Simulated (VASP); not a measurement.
# What LDA and r²SCAN cost for MoTc3

The system is a crystal of composition MoTc3. A run at the r²SCAN level (4 atoms, 15×15×4 k mesh) finished in 12 min in VASP, with 1 MPI rank on an AMD EPYC (Zen 5).

Cell: 4 atoms, space group P-6m2, edges of 2.772, 2.772 and 8.988 Å, angles of 90°, 90° and 120°, 14.95 Å³ per atom. Single points with forces and stress, run with VASP 6.6.1. Settings: no spin polarisation.

| Method | Basis | k mesh | Gap (eV) | Pressure (GPa) | Largest force (eV/Å) | Wall time | Hardware |
| --- | --- | --- | --- | --- | --- | --- | --- |
| LDA | PAW (Mo_sv, Tc_pv), 520 eV | 7×7×2 | none | −15.2 | 0.197 | 32 s | 1 MPI rank, Intel Xeon 6975P-C (Granite Rapids) |
| PBEsol | PAW (Mo_sv, Tc_pv), 500 eV | 9×9×3 | none | −11.4 | 0.120 | 40 s | 1 MPI rank, AMD EPYC (Zen 5) |
| r²SCAN | PAW (Mo_sv, Tc_pv), 550 eV | 15×15×4 | none | −6.3 | 0.167 | 12 min | 1 MPI rank, AMD EPYC (Zen 5) |

No ratio to LDA is drawn for r²SCAN, since the runs differ in hardware and settings. The time of r²SCAN includes a first step with PBE, which took 2.4 min.

Each step of the r²SCAN run was launched with `mpirun -np 1 vasp_std > vasp.out`.

Times are wall-clock times, each measured once on a shared host, where other jobs can slow it. The results hold for the settings shown, and need not be converged.
